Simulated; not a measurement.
# What PBE and CCSD(T) cost for CH7BSSi2

CH7BSSi2 has 12 atoms, and is taken here as neutral and with spin multiplicity 1. A run at the CCSD(T)/def2-TZVPP level (286 basis functions) took 3.4 min, on 4 threads of an Arm Neoverse V1. Every run below took under five minutes.

Neighbour distances include: C–S 1.64 Å, B–S 2.16 Å, B–Si 2.02 Å, B–C 1.49 Å. Single points, run with an electronic-structure code. Each one ran with 4 threads of an Arm Neoverse V1.

| Method | Basis | Energy (hartree) | Correlation energy (hartree) | HOMO–LUMO gap (eV) | Dipole (D) | Wall time | Notes |
| --- | --- | --- | --- | --- | --- | --- | --- |
| PBE-D4 | def2-TZVPP (286 functions) | −1043.78127 | – | 2.30 | 1.79 | 3.8 s | also forces |
| r²SCAN-D4 | def2-TZVPP (286 functions) | −1044.22142 | – | 2.59 | 1.81 | 7.5 s | also forces |
| PBE0-D4 | def2-TZVPP (286 functions) | −1043.87836 | – | 4.12 | – | 4.7 s |  |
| ωB97M-V | def2-TZVPP (286 functions) | −1044.22635 | – | 8.12 | 2.02 | 18 s | also forces |
| ωB97X-V | def2-TZVPP (286 functions) | −1044.16661 | – | 8.37 | – | 12 s |  |
| B2PLYP | def2-TZVPP (286 functions) | −1043.90153 | – | – | – | 8.5 s | 17 frozen orbitals |
| MP2 | def2-QZVPP (534 functions) | −1042.78581 | −0.74254 | – | – | 35 s | 17 frozen orbitals |
| CCSD(T) | def2-TZVPP (286 functions) | −1042.81016 | −0.79855 | – | – | 3.4 min | 17 frozen orbitals |

At the same numerical settings on the same kind of machine, r²SCAN-D4/def2-TZVPP took about 2.0 times as long as PBE-D4/def2-TZVPP, and ωB97M-V/def2-TZVPP about 4.7 times. No ratio to PBE-D4/def2-TZVPP is drawn for the other higher levels, since the runs differ in settings.

The CCSD(T)/def2-TZVPP run was launched with `dft run in.yaml --threads 4 --pin off --events-out ev --progress --plain --max-ram 10444MiB`.

Times are wall-clock times, each measured once on a shared host, where other jobs can slow it. The times of the program are those of a development build of December 2026. Unless noted, its times include a search for a lower state from other starts. The results hold for the settings shown, and need not be converged.
